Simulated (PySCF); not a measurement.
# Timings for C9H8O4: PBE, B3LYP and more

C9H8O4 (SMILES O=C(O)C=Cc1ccc(O)c(O)c1) has 21 atoms, and is taken here as neutral and with spin multiplicity 1. An NMR calculation at the B3LYP/pcSseg-1 level (261 basis functions) finished in 78 s in PySCF, on 1 thread of an Intel Xeon at 2.3 GHz. Every run below took under five minutes.

Neighbour distances: C–O 1.21 to 1.37 Å, C–C 1.34 to 1.46 Å, O–H 0.96 to 0.97 Å, C–H 1.08 Å. NMR calculations, run with PySCF 2.14.0 (with in-house routines). Settings: pcSseg-1 (261 functions); density fitting. Each run used 1 thread of an Intel Xeon at 2.3 GHz.

| Method | Mean C shielding (ppm) | Mean H shielding (ppm) | HOMO–LUMO gap (eV) | Wall time | Notes |
| --- | --- | --- | --- | --- | --- |
| PBE | 46.5 | 25.29 | 2.78 | 1.9 min |  |
| B3LYP | 42.4 | 25.43 | 4.13 | 78 s |  |
| PBE0 | 48.2 | 25.21 | 4.48 | 1.8 min | also fields on a grid |

At the same numerical settings on the same kind of machine, B3LYP took about 0.68 times as long as PBE. A ratio under one can come from fewer iterations or a quieter host. No ratio to PBE is drawn for PBE0, since the runs differ in settings.

Each time is the wall time of a single run on a host shared with other jobs, which makes it rough. Results belong to these settings; their convergence is not shown here.
